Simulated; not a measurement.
# BiO5: results and run times by method

The system is a crystal of composition BiO5. A run at the r²SCAN level (12 atoms, 8×8×4 k mesh) needed 97 s, on 1 thread of an AMD EPYC 7R43 (Zen 3). Every run below took under five minutes.

Cell: 12 atoms, space group P4/nmm, edges of 3.740, 3.740 and 12.438 Å, angles of 90°, 14.50 Å³ per atom. Single points with forces and stress, computed with an electronic-structure code. Settings: no spin polarisation. Each one ran with 1 thread of an AMD EPYC 7R43 (Zen 3).

| Method | Basis | k mesh | Gap (eV) | Pressure (GPa) | Largest force (eV/Å) | Wall time |
| --- | --- | --- | --- | --- | --- | --- |
| PBE | PAW, 420 eV | 6×6×2 | none | 0.1 | 0.049 | 21 s |
| r²SCAN | PAW, 500 eV | 8×8×4 | none | −4.1 | 0.765 | 97 s |

No cost ratio is given, since the runs differ in settings.

The r²SCAN run was launched with `dft run input.yaml --threads 1 --pin off --max-ram 2560MiB --backend cpu --events-out ev --progress --plain --runs-dir out`.

Times are wall-clock times, each measured once on a host shared with other jobs, which makes it rough. The program was a development build of December 2026, and later builds may differ in speed. Results belong to these settings; their convergence is not shown here.
